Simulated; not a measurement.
# The cost of calculations on C8H18InN

C8H18InN has 28 atoms, and is taken here as neutral and with spin multiplicity 3, which need not be its ground state. A run at the PBE0-D4/def2-TZVP level (437 basis functions) needed 1.7 min, on 4 threads of an Arm Neoverse V2. Every run below took under five minutes.

Neighbour distances include: In–N 2.49 Å, In–C 2.22 Å, C–N 1.17 Å, C–C 1.45 to 1.53 Å. Single points, run with an electronic-structure code. Settings: def2-TZVP (437 functions); unrestricted; no search from other starts; core potential. Each one ran with 4 threads of an Arm Neoverse V2.

| Method | Energy (hartree) | Wall time | Notes |
| --- | --- | --- | --- |
| PBE-D4 | −560.02772 | 49 s | started from an earlier run |
| r²SCAN-D4 | −560.35920 | 1.9 min | started from an earlier run |
| PBE0-D4 | −560.05992 | 1.7 min |  |

No ratio to PBE-D4 is drawn for r²SCAN-D4 or PBE0-D4, because of different settings or a start from an earlier run.

The PBE0-D4 run was launched with `dft run in.yaml --threads 4 --pin off --events-out ev --progress --plain --max-ram 6963MiB`.

Times are wall-clock times, each measured once on a host shared with other jobs, which makes it rough. The times of the program are those of a development build of December 2026. The results hold for the settings shown, and need not be converged.
